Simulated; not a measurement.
# The cost of calculations on Ca8O8

Ca8O8 has 16 atoms, and is taken here as neutral and with spin multiplicity 3, which need not be its ground state. A run at the HSE06-D4/STO-3G level (144 basis functions) took 77 s, on 4 threads of an Arm Neoverse V2.

Neighbour distances: Ca–Ca 3.10 to 4.28 Å, Ca–O 2.05 to 2.31 Å. Single point, run with an electronic-structure code. Settings: def2-SVP (304 functions); unrestricted; no search from other starts. PBE-D4 took 83 s on 4 threads of an Arm Neoverse V2. Result: energy −6019.92282 hartree.

Another geometry was used too. Neighbour distances: Ca–Ca 2.94 to 4.18 Å, Ca–O 1.83 to 2.54 Å. The geometry need not be a minimum. Single point with forces, computed with an electronic-structure code. Settings: STO-3G (144 functions); restricted open-shell; no search from other starts. HSE06-D4 took 77 s on 4 threads of an Arm Neoverse V2. Result: energy −5957.18977 hartree, dipole 1.14 D.

The HSE06-D4/STO-3G run was launched with `dft run in.yaml --threads 4 --pin off --events-out ev --progress --plain --max-ram 6963MiB`.

Times are wall-clock times, each measured once on a host shared with other jobs, which makes it rough. The times of the program are those of a development build of December 2026. The results hold for the settings shown, and need not be converged.
